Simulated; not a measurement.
# InSi2HF2: results and run times by method

InSi2HF2 has 6 atoms, and is taken here with a charge of +1 and with spin multiplicity 2. A run at the r²SCAN-D4/def2-SVP level (95 basis functions) took 7.2 s, on 2 threads of an Intel Xeon Platinum 8259CL (Cascade Lake). Every run below took under a minute.

Neighbour distances: In–Si 2.96 to 3.10 Å, Si–F 1.63 to 1.64 Å, Si–H 1.50 Å. Single points, run with an electronic-structure code. Settings: unrestricted. Hardware for each run: 2 threads of an Intel Xeon Platinum 8259CL (Cascade Lake).
- r²SCAN-D4 (def2-SVP, 95 functions; no search from other starts; core potential): 7.2 s; energy −968.74790 hartree
- HF (STO-3G, 56 functions): 9.9 s; energy −6450.51008 hartree

No cost ratio is given, since the runs differ in settings.

The r²SCAN-D4/def2-SVP run was launched with `dft run input.yaml --threads 2 --pin off --max-ram 4350MiB --events-out events.jsonl --progress --plain --runs-dir runs`.

Each time is the wall time of a single run on a host shared with other jobs, which makes it rough. The times of the program are those of a development build of December 2026. Unless noted, its times include a search for a lower state from other starts. Results belong to these settings; their convergence is not shown here.
